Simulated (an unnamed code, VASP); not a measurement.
# ScAl2As3 at 2 levels of theory: results, times and hardware

The system is a crystal of composition ScAl2As3. A relaxation of cell and atoms at the r²SCAN+rVV10 level (6 atoms, 8×8×8 k mesh) finished in 2.0 min in the unnamed code, on 2 threads of an Arm Neoverse V2.

Starting cell: 6 atoms, space group Immm, edges of 6.512 Å, angles of 146.8°, 131.1° and 60.4°, 18.81 Å³ per atom. Relaxation of cell and atoms, run with the unnamed code. Settings: plane waves to 500 eV with PAW; an 8×8×8 k mesh; no spin polarisation. r²SCAN+rVV10 took 2.0 min on 2 threads of an Arm Neoverse V2. Result: relaxed volume 18.95 Å³/atom, no gap.

The cell is the same as at the start above. Single point with forces, stress and fields on a grid, run with VASP 6.6.1. Settings: plane waves to 520 eV with PAW (Al, As, Sc_sv); a 6×6×6 k mesh; no spin polarisation; PBEsol. Result: no gap, pressure 0.4 GPa.

The r²SCAN+rVV10 run was launched with `dft run input.yaml --threads 2 --pin off --max-ram 2211MiB --backend cpu --events-out ev --progress --plain --runs-dir out`.

Each time is the wall time of a single run on a host shared with other jobs, which makes it rough. The unnamed code was a development build of December 2026, and later builds may differ in speed. Results belong to these settings; their convergence is not shown here.
